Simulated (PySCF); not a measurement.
# C4H7BO at 5 levels of theory: results, times and hardware

C4H7BO (SMILES BCOC1C=C1) has 13 atoms, and is taken here as neutral and with spin multiplicity 1. An NMR calculation at the B3LYP/pcSseg-1 level (137 basis functions) needed 10 s in PySCF, on 1 thread of an Arm Neoverse V1. Every run below took under a minute.

Neighbour distances include: C–O 1.39 to 1.40 Å, C–C 1.30 to 1.49 Å, B–C 1.55 Å, C–H 1.09 to 1.12 Å. NMR calculations, run with PySCF 2.14.0 (with in-house routines). Settings: pcSseg-1 (137 functions); density fitting. Each one ran with 1 thread of an Arm Neoverse V1.
- LDA: 14 s; mean C shielding 77.5 ppm, mean H shielding 24.39 ppm, HOMO–LUMO gap 3.31 eV
- PBE: 18 s; mean C shielding 82.1 ppm, mean H shielding 24.99 ppm, HOMO–LUMO gap 3.43 eV
- B3LYP: 10 s; mean C shielding 82.1 ppm, mean H shielding 25.37 ppm, HOMO–LUMO gap 5.48 eV
- LC-ωPBE: 20 s; mean C shielding 90.0 ppm, mean H shielding 25.24 ppm, HOMO–LUMO gap 11.05 eV
- PBE0: 11 s; mean C shielding 87.6 ppm, mean H shielding 25.18 ppm, HOMO–LUMO gap 5.98 eV

At the same numerical settings on the same kind of machine, PBE0 took about 0.61 times as long as PBE. A ratio under one can come from fewer iterations or a quieter host.

Each time is the wall time of a single run on a host shared with other jobs, which makes it rough. The results hold for the settings shown, and need not be converged.
